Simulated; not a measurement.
# CH2GaSi: results and run times by method

CH2GaSi (SMILES C=[Si][Ga]) has 5 atoms, and is taken here as neutral and with spin multiplicity 2. A run at the r²SCAN-D4/def2-SVP level (74 basis functions) took 5.1 s, on 1 thread of an Arm Neoverse V2. Every run below took under a minute.

Neighbour distances: Ga–Si 2.50 Å, Si–C 1.78 Å, C–H 1.08 Å. Single points, computed with an electronic-structure code. Settings: unrestricted. Each one ran with 1 thread of an Arm Neoverse V2.
- r²SCAN-D4 (def2-SVP, 74 functions; no search from other starts): 5.1 s; energy −2253.13503 hartree
- HF (STO-3G, 34 functions): 11 s; energy −2225.05041 hartree

No cost ratio is given, since the runs differ in settings. ⟨S²⟩ of the unrestricted determinant reaches 2.34, against 0.75 for a pure spin state.

The r²SCAN-D4/def2-SVP run was launched with `dft run input.yaml --threads 1 --pin off --max-ram 2610MiB --events-out events.jsonl --progress --plain --runs-dir runs`.

Each time is the wall time of a single run on a host shared with other jobs, which makes it rough. The program was a development build of December 2026, and later builds may differ in speed. Unless noted, its times include a search for a lower state from other starts. The results hold for the settings shown, and need not be converged.
